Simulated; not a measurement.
How long does CCSD(T) take for CH6ClGeNO?

CH6ClGeNO (SMILES [NH2][GeH]([OH])[CH2]Cl) has 11 atoms, and is taken here as neutral and with spin multiplicity 1. A run at the CCSD(T)/def2-TZVPP level (267 basis functions) finished in 6.5 s, on one NVIDIA H100 GPU and 2 threads of an AMD EPYC 7R13 (Zen 3). Every run below took under a minute.

Neighbour distances include: Ge–O 1.78 Å, Ge–N 1.83 Å, Ge–C 1.96 Å, C–Cl 1.78 Å. Single points, computed with an electronic-structure code.

Method     Basis                       Energy (hartree)  Correlation energy (hartree)  HOMO–LUMO gap (eV)  Dipole (D)  Wall time  Hardware                                            Notes
PBE-D4     def2-TZVPP (267 functions)  −2708.33180       –                             5.48                1.14        4.7 s      2 threads, AMD EPYC 7R13 (Zen 3)                    also forces
r²SCAN-D4  def2-TZVPP (267 functions)  −2708.90242       –                             6.14                1.17        9.0 s      2 threads, AMD EPYC 7R13 (Zen 3)                    also forces
B3LYP-D4   def2-TZVPP (267 functions)  −2709.10900       –                             7.36                1.12        10 s       2 threads, AMD EPYC 7R13 (Zen 3)                    also forces
PBE0-D4    def2-TZVPP (267 functions)  −2708.43236       –                             7.92                –           7.0 s      2 threads, AMD EPYC 7R13 (Zen 3)
ωB97M-V    def2-TZVPP (267 functions)  −2708.82493       –                             11.95               1.12        20 s       2 threads, AMD EPYC 7R13 (Zen 3)                    also forces
B2PLYP     def2-TZVPP (267 functions)  −2708.40481       –                             –                   –           11 s       2 threads, AMD EPYC 7R13 (Zen 3)                    17 frozen orbitals
MP2        def2-QZVPP (510 functions)  −2707.14595       −1.40798                      –                   –           5.5 s      1 × NVIDIA H100 + 2 threads, AMD EPYC 7R13 (Zen 3)  17 frozen orbitals
CCSD(T)    def2-TZVPP (267 functions)  −2706.83146       −1.15662                      –                   –           6.5 s      1 × NVIDIA H100 + 2 threads, AMD EPYC 7R13 (Zen 3)  17 frozen orbitals

At the same numerical settings on the same kind of machine, r²SCAN-D4/def2-TZVPP took about 1.9 times as long as PBE-D4/def2-TZVPP, and ωB97M-V/def2-TZVPP about 4.2 times. No ratio to PBE-D4/def2-TZVPP is drawn for some of the others, since the runs differ in hardware or settings.

Neighbour distances at the start include: Ge–O 1.80 Å, Ge–N 1.84 Å, Ge–C 1.98 Å, C–Cl 1.81 Å. Geometry optimisation, run with an electronic-structure code. Settings: def2-TZVP (214 functions). PBE0-D4 took 15 s on one NVIDIA H100 GPU and 2 threads of an AMD EPYC 7R13 (Zen 3). Result: energy −2708.42801 hartree, dipole 1.16 D.

The CCSD(T)/def2-TZVPP run was launched with:
    dft run in.yaml --threads 2 --pin off --events-out ev --progress --plain --max-ram 32768MiB --backend cuda --devices 0, --max-vram 18GiB

Each time is the wall time of a single run on a shared host, where other jobs can slow it. Other jobs may have used the GPU too. The times of the program are those of a development build of December 2026. Unless noted, its times include a search for a lower state from other starts. Results belong to these settings; their convergence is not shown here.
